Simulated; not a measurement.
# How long does CCSD(T) take for C2H4AlNSe?

C2H4AlNSe (SMILES C1=[N][AlH][CH2][Se]1) has 9 atoms, and is taken here as neutral and with spin multiplicity 1. A run at the CCSD(T)/def2-TZVPP level (239 basis functions) needed 4.7 min, on 4 threads of an Arm Neoverse N1.

Neighbour distances include: C–Se 1.94 to 1.95 Å, Al–N 1.82 Å, Al–C 1.97 Å, C–N 1.26 Å. Single points, run with an electronic-structure code. Hardware for each run: 4 threads of an Arm Neoverse N1.

| Method | Basis | Energy (hartree) | Correlation energy (hartree) | HOMO–LUMO gap (eV) | Dipole (D) | Wall time | Notes |
| --- | --- | --- | --- | --- | --- | --- | --- |
| PBE-D4 | def2-TZVPP (239 functions) | −2776.76683 | – | 3.16 | 1.54 | 4.7 s | also forces |
| r²SCAN-D4 | def2-TZVPP (239 functions) | −2777.30913 | – | 3.64 | 1.59 | 10 s | also forces |
| B3LYP-D4 | def2-TZVPP (239 functions) | −2777.49385 | – | 4.59 | 1.59 | 9.5 s | also forces |
| PBE0-D4 | def2-TZVPP (239 functions) | −2776.86972 | – | 5.02 | – | 6.5 s |  |
| ωB97X-V | def2-TZVPP (239 functions) | −2777.11527 | – | 9.17 | – | 16 s |  |
| B2PLYP | def2-TZVPP (239 functions) | −2776.81356 | – | – | – | 11 s | 17 frozen orbitals |
| MP2 | def2-QZVPP (450 functions) | −2775.60784 | −1.21238 | – | – | 42 s | 17 frozen orbitals |
| CCSD(T) | def2-TZVPP (239 functions) | −2775.27049 | −0.93536 | – | – | 4.7 min | 17 frozen orbitals |

At the same numerical settings on the same kind of machine, r²SCAN-D4/def2-TZVPP took about 2.2 times as long as PBE-D4/def2-TZVPP, and B3LYP-D4/def2-TZVPP about 2.0 times. No ratio to PBE-D4/def2-TZVPP is drawn for the other higher levels, since the runs differ in settings.

The CCSD(T)/def2-TZVPP run was launched with `dft run in.yaml --threads 4 --pin off --events-out ev --progress --plain --max-ram 10444MiB`.

Each time is the wall time of a single run on a shared host, where other jobs can slow it. The program was a development build of December 2026, and later builds may differ in speed. Unless noted, its times include a search for a lower state from other starts. The results hold for the settings shown, and need not be converged.
